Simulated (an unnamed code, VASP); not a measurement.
What HSE06 cost for Ga5Al3P8

The system is a periodic cell of composition Ga5Al3P8. A run at the HSE06 level (64 atoms, 1×1×1 k mesh) finished in 17 s in the unnamed code, on one NVIDIA GB200 GPU and 8 threads of an Arm Neoverse V2.

Cell: 64 atoms, space group P1, edges of 10.905 Å, angles of 90°, 20.26 Å³ per atom. Single points with forces, populations and analysis of states, computed with the unnamed code. Settings: a 1×1×1 k mesh; no spin polarisation. Each one ran with one NVIDIA GB200 GPU and 8 threads of an Arm Neoverse V2.

Method  Basis        Gap (eV)  Largest force (eV/Å)  Wall time
r²SCAN  PAW, 500 eV  1.86      0.052                 3.6 s
HSE06   PAW, 420 eV  2.27      0.092                 17 s

No ratio is drawn from the two times, since the runs differ in settings.

The cell is the same as above. Single points with forces and stress, run with VASP 6.6.1. Settings: plane waves to 520 eV with PAW (Al, Ga_d, P); no spin polarisation.

Method  k mesh         Gap (eV)  Pressure (GPa)  Largest force (eV/Å)  Hardware                       Notes
PBEsol  1×1×1 shifted  1.97      −0.1            0.047                 1 MPI rank, virtual AMD Turin  symmetry off
r²SCAN  1×1×1          1.87      0.7             0.073                 1 MPI rank, Intel Xeon

The HSE06 run was launched with:
    dft run in.yaml --threads 8 --pin off --max-ram 118750MiB --runs-dir r --events-out ev --progress --plain --backend cuda --devices 0, --max-vram 170GiB

Each time is the wall time of a single run on a shared host, where other jobs can slow it. Other jobs may have used the GPU too. The times of the unnamed code are those of a development build of December 2026. Gaps are read on the k mesh, which can miss the band edges. Results belong to these settings; their convergence is not shown here.
